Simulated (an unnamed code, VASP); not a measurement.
# What PBE cost for SrIr2

The system is a crystal of composition SrIr2.

Starting cell: 6 atoms, space group Fd-3m, edges of 5.445 Å, angles of 60°, 19.02 Å³ per atom. Relaxations of cell and atoms, computed with the unnamed code. Settings: an 8×8×8 k mesh; no spin polarisation.
- LDA (plane waves to 420 eV with PAW; also fields on a grid): 78 s on 1 thread of an AMD EPYC 7R43 (Zen 3); relaxed volume 18.16 Å³/atom, no gap
- PBE (plane waves to 420 eV with PAW; also fields on a grid): 27 s on 2 threads of an Arm Neoverse V2; relaxed volume 19.36 Å³/atom, no gap
- r²SCAN (plane waves to 500 eV with PAW): 61 s on 1 thread of an Intel Xeon Platinum 8488C (Sapphire Rapids); relaxed volume 19.00 Å³/atom, no gap

No ratio to PBE is drawn for r²SCAN, since the runs differ in hardware and settings.

Another cell: 6 atoms, space group Fd-3m, edges of 5.548 Å, angles of 60°, 20.12 Å³ per atom. Single point, computed with VASP 6.6.1. Settings: plane waves to 400 eV with PAW (Ir, Sr_sv); a 2×2×2 k mesh; no spin polarisation. HSE06 result: no gap, pressure −8.6 GPa.

HSE06 includes a first step with PBE.

Each step of the HSE06 run was launched with `mpirun -np 1 vasp_std > vasp.out`.

Times are wall-clock times, each measured once on a host shared with other jobs, which makes it rough. The unnamed code was a development build of December 2026, and later builds may differ in speed. The 2×2×2 mesh is coarse, and a denser one would cost more. The results hold for the settings shown, and need not be converged.
